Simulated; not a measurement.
# The cost of calculations on Pt4

Pt4 has 4 atoms, and is taken here as neutral and with spin multiplicity 5, which need not be its ground state. A run at the RPA@PBE/def2-TZVP level (160 basis functions) took 13 s, on 4 threads of an Arm Neoverse V2, building on an earlier run.

Neighbour distances: Pt–Pt 2.45 to 3.02 Å. Single points, run with an electronic-structure code. Settings: def2-TZVP (160 functions); unrestricted; no search from other starts; core potential; started from an earlier run. Hardware for each run: 4 threads of an Arm Neoverse V2.

| Method | Energy (hartree) | Correlation energy (hartree) | Wall time | Notes |
| --- | --- | --- | --- | --- |
| LDA | −476.73677 | – | 6.5 s |  |
| PBE-D4 | −477.59183 | – | 16 s |  |
| r²SCAN-D4 | −477.59577 | – | 17 s |  |
| HF | −473.65066 | – | 16 s |  |
| CAM-B3LYP-D4 | −477.12538 | – | 29 s |  |
| LC-ωPBE | −477.34457 | – | 23 s |  |
| PBE0-D4 | −477.32721 | – | 13 s |  |
| MP2 | −475.36264 | −1.71198 | 18 s | no frozen orbitals |
| RPA@PBE | −475.80449 | −2.37170 | 13 s | no frozen orbitals |

No ratio to PBE-D4 is drawn for the higher levels, because of a start from an earlier run. ⟨S²⟩ of the unrestricted determinant reaches 6.26, against 6.00 for a pure spin state.

The RPA@PBE run was launched with `dft run in.yaml --threads 4 --pin off --events-out ev --progress --plain --max-ram 3916MiB`.

Each time is the wall time of a single run on a host shared with other jobs, which makes it rough. The program was a development build of December 2026, and later builds may differ in speed. The results hold for the settings shown, and need not be converged.
